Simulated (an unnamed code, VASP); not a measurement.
# Si8O14F at 2 levels of theory: results, times and hardware

The system is a supercell of composition Si8O14F with a charge of −1 per cell. A relaxation of the atoms at the r²SCAN-D3(BJ) level (23 atoms, 2×2×1 k mesh) took 15 min in the unnamed code, on 2 threads of an Arm Neoverse V1.

Starting cell: 23 atoms, edges of 9.583 Å, angles of 94.3°, 94.3° and 148.2°, 19.38 Å³ per atom. Relaxation of the atoms, computed with the unnamed code. Settings: plane waves to 500 eV with PAW (an earlier set); a 2×2×1 k mesh; no spin polarisation. r²SCAN-D3(BJ) took 15 min on 2 threads of an Arm Neoverse V1. Result: gap 1.68 eV.

Another structure of this composition: 23 atoms, edges of 5.804, 5.804 and 5.283 Å, angles of 90°, 7.74 Å³ per atom. Single point with forces and stress, run with VASP 6.6.1. Settings: plane waves to 520 eV with PAW (F, O, Si); a 3×3×3 k mesh; no spin polarisation; PBEsol. Result: largest force 0.133 eV/Å.

The r²SCAN-D3(BJ) run was launched with `dft run input.yaml --threads 2 --pin off --max-ram 5120MiB --backend cpu --events-out ev --progress --plain --runs-dir out`.

Times are wall-clock times, each measured once on a shared host, where other jobs can slow it. The times of the unnamed code are those of a development build of December 2026. Gaps lie between the cell's highest filled and lowest empty level on the k mesh. Results belong to these settings; their convergence is not shown here.
